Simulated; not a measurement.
# The cost of calculations on CH4O3Zn

CH4O3Zn (SMILES O[C](O)(O)[ZnH]) has 9 atoms, and is taken here as neutral and with spin multiplicity 1. A run at the CCSD(T)/def2-TZVPP level (244 basis functions) took 3.5 min, on 4 threads of an Arm Neoverse V1.

Neighbour distances: Zn–C 1.99 Å, C–O 1.39 to 1.42 Å, Zn–H 1.54 Å, O–H 0.96 to 0.97 Å. Single points, run with an electronic-structure code. Hardware for each run: 4 threads of an Arm Neoverse V1.

| Method | Basis | Energy (hartree) | Correlation energy (hartree) | HOMO–LUMO gap (eV) | Dipole (D) | Wall time | Notes |
| --- | --- | --- | --- | --- | --- | --- | --- |
| LDA | def2-TZVPP (244 functions) | −2040.82145 | – | 4.51 | – | 1.4 s |  |
| BLYP-D4 | def2-TZVPP (244 functions) | −2045.72191 | – | 4.47 | – | 2.3 s |  |
| B97M-V | def2-TZVPP (244 functions) | −2045.24549 | – | 4.88 | – | 8.5 s |  |
| r²SCAN-D4 | def2-TZVPP (244 functions) | −2045.52863 | – | 5.09 | 1.82 | 4.7 s | also forces |
| HSE06-D4 | def2-TZVPP (244 functions) | −2045.12937 | – | 5.73 | – | 3.5 s |  |
| PBE0-D4 | def2-TZVPP (244 functions) | −2045.14335 | – | 6.49 | – | 3.2 s |  |
| r²SCAN0-D4 | def2-TZVPP (244 functions) | −2045.44742 | – | 6.88 | – | 5.5 s |  |
| B2PLYP | def2-TZVPP (244 functions) | −2045.21230 | – | – | – | 5.5 s | 13 frozen orbitals |
| MP2 | def2-QZVPP (448 functions) | −2044.22850 | −1.50984 | – | – | 21 s | 13 frozen orbitals |
| RPA@PBE | def2-TZVPP (244 functions) | −2044.58396 | −2.00762 | – | – | 5.5 s | 13 frozen orbitals |
| CCSD(T) | def2-TZVPP (244 functions) | −2044.08273 | −1.41746 | – | – | 3.5 min | 13 frozen orbitals |

On like hardware and at like settings, B2PLYP/def2-TZVPP took about 4.1 times as long as LDA/def2-TZVPP, RPA@PBE/def2-TZVPP about 4.1 times and CCSD(T)/def2-TZVPP about 160 times. No ratio to LDA/def2-TZVPP is drawn for r²SCAN-D4/def2-TZVPP or MP2/def2-QZVPP, since the runs differ in settings.

The CCSD(T)/def2-TZVPP run was launched with `dft run in.yaml --threads 4 --pin off --events-out ev --progress --plain --max-ram 10444MiB`.

Each time is the wall time of a single run on a host shared with other jobs, which makes it rough. The program was a development build of December 2026, and later builds may differ in speed. Unless noted, its times include a search for a lower state from other starts. The results hold for the settings shown, and need not be converged.
